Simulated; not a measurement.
# How long does PBE0 take for Al3H9?

Al3H9 has 12 atoms, and is taken here as neutral and with spin multiplicity 3, which need not be its ground state. A run at the PBE0-D4/def2-TZVP level (165 basis functions) needed 9.0 s, on 4 threads of an Arm Neoverse V2.

Neighbour distances: Al–Al 2.56 Å, Al–H 1.57 to 1.79 Å. Single points, computed with an electronic-structure code. Settings: def2-TZVP (165 functions); unrestricted; no search from other starts. Each one ran with 4 threads of an Arm Neoverse V2.

| Method | Energy (hartree) | Wall time | Notes |
| --- | --- | --- | --- |
| PBE-D4 | −732.07327 | 5.5 s | started from an earlier run |
| r²SCAN-D4 | −732.41883 | 13 s | started from an earlier run |
| PBE0-D4 | −732.14484 | 9.0 s |  |

No ratio to PBE-D4 is drawn for r²SCAN-D4 or PBE0-D4, because of different settings or a start from an earlier run.

The PBE0-D4 run was launched with `dft run in.yaml --threads 4 --pin off --events-out ev --progress --plain --max-ram 3916MiB`.

Times are wall-clock times, each measured once on a host shared with other jobs, which makes it rough. The times of the program are those of a development build of December 2026. Results belong to these settings; their convergence is not shown here.
